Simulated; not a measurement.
# CaIrO3: results and run times by method

The system is a crystal of composition CaIrO3. A run at the r²SCAN level (5 atoms, 8×8×8 k mesh) finished in 4.3 min, on 1 thread of an Arm Neoverse V1. Every run below took under ten minutes.

Cell: 5 atoms, space group Cm, edges of 3.931, 3.931 and 4.015 Å, angles of 94.1°, 94.1° and 90.1°, 12.34 Å³ per atom. Single points with forces, stress and populations, computed with an electronic-structure code. Settings: an 8×8×8 k mesh; spin-polarised. Each run used 1 thread of an Arm Neoverse V1.

| Method | Basis | Gap (eV) | Pressure (GPa) | Largest force (eV/Å) | Net moment (μB) | Wall time | Notes |
| --- | --- | --- | --- | --- | --- | --- | --- |
| PBE | PAW, 420 eV | none | 0.0 | 0.001 | 0.48 | 5.0 min | also bands on a path, DOS, Bader charges and fields on a grid |
| r²SCAN | PAW, 500 eV | none | −4.3 | 0.290 | 0.99 | 4.3 min |  |

No cost ratio is given, since the runs differ in settings.

The r²SCAN run was launched with `dft run input.yaml --threads 1 --pin off --max-ram 2560MiB --backend cpu --events-out ev --progress --plain --runs-dir out`.

Times are wall-clock times, each measured once on a host shared with other jobs, which makes it rough. The times of the program are those of a development build of December 2026. With spin, its times can include a search for a lower state. Some runs may not have reached the lowest state. The results hold for the settings shown, and need not be converged.
